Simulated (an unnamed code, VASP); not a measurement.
# TlBiTe3: results and run times by method

The system is a crystal of composition TlBiTe3. A relaxation of cell and atoms at the r²SCAN+rVV10 level (5 atoms, 4×4×4 k mesh) needed 40 s in the unnamed code, on 2 threads of an Arm Neoverse V2.

Starting cell: 5 atoms, space group Pm-3m, edges of 5.891 Å, angles of 90°, 40.89 Å³ per atom. Relaxation of cell and atoms, computed with the unnamed code. Further output: fields on a grid. Settings: plane waves to 500 eV with PAW; a 4×4×4 k mesh; no spin polarisation. r²SCAN+rVV10 took 40 s on 2 threads of an Arm Neoverse V2. Result: relaxed volume 41.31 Å³/atom, no gap.

The cell is the same as at the start above. Single point with fields on a grid, computed with VASP 6.6.1. Settings: plane waves to 500 eV with PAW (Bi_d, Te, Tl_d); a 4×4×4 k mesh; no spin polarisation; PBEsol with 1 MPI rank on an AMD EPYC (Zen 5). Result: no gap, pressure 0.0 GPa.

The r²SCAN+rVV10 run was launched with `dft run input.yaml --threads 2 --pin off --max-ram 2211MiB --backend cpu --events-out ev --progress --plain --runs-dir out`.

Times are wall-clock times, each measured once on a host shared with other jobs, which makes it rough. The unnamed code was a development build of December 2026, and later builds may differ in speed. Results belong to these settings; their convergence is not shown here.
